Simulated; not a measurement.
# CH6BFOSi at 11 levels of theory: results, times and hardware

CH6BFOSi (SMILES O[SiH2]CBF) has 11 atoms, and is taken here as neutral and with spin multiplicity 1. A run at the CCSD(T)/def2-TZVPP level (250 basis functions) finished in 77 s, on 4 threads of an Intel Xeon Platinum 8488C (Sapphire Rapids).

Neighbour distances include: Si–O 1.64 Å, Si–C 1.89 Å, B–F 1.34 Å, B–C 1.54 Å. Single points, run with an electronic-structure code. Each run used 4 threads of an Intel Xeon Platinum 8488C (Sapphire Rapids).

| Method | Basis | Energy (hartree) | Correlation energy (hartree) | HOMO–LUMO gap (eV) | Dipole (D) | Wall time | Notes |
| --- | --- | --- | --- | --- | --- | --- | --- |
| LDA | def2-TZVPP (250 functions) | −528.33038 | – | 5.19 | – | 1.0 s |  |
| revPBE-D4 | def2-TZVPP (250 functions) | −531.22397 | – | 5.43 | – | 1.3 s |  |
| B97M-V | def2-TZVPP (250 functions) | −531.22906 | – | 6.07 | – | 4.7 s |  |
| r²SCAN-D4 | def2-TZVPP (250 functions) | −531.20409 | – | 6.05 | 1.20 | 2.5 s | also forces |
| HSE06-D4 | def2-TZVPP (250 functions) | −530.94959 | – | 6.99 | – | 2.2 s |  |
| LC-ωPBE | def2-TZVPP (250 functions) | −531.11629 | – | 12.82 | – | 1.9 s |  |
| PBE0-D4 | def2-TZVPP (250 functions) | −530.96857 | – | 7.77 | – | 1.9 s |  |
| B2PLYP | def2-TZVPP (250 functions) | −531.06468 | – | – | – | 3.7 s | 9 frozen orbitals |
| MP2 | def2-QZVPP (478 functions) | −530.49256 | −0.95689 | – | – | 16 s | 9 frozen orbitals |
| RPA@PBE | def2-TZVPP (250 functions) | −530.89966 | −1.44501 | – | – | 3.7 s | 9 frozen orbitals |
| CCSD(T) | def2-TZVPP (250 functions) | −530.47022 | −0.95510 | – | – | 77 s | 9 frozen orbitals |

At the same numerical settings on the same kind of machine, B2PLYP/def2-TZVPP took about 3.7 times as long as LDA/def2-TZVPP, RPA@PBE/def2-TZVPP about 3.7 times and CCSD(T)/def2-TZVPP about 77 times. No ratio to LDA/def2-TZVPP is drawn for r²SCAN-D4/def2-TZVPP or MP2/def2-QZVPP, since the runs differ in settings.

The CCSD(T)/def2-TZVPP run was launched with `dft run in.yaml --threads 4 --pin off --events-out ev --progress --plain --max-ram 10444MiB`.

Times are wall-clock times, each measured once on a shared host, where other jobs can slow it. The program was a development build of December 2026, and later builds may differ in speed. Unless noted, its times include a search for a lower state from other starts. The results hold for the settings shown, and need not be converged.
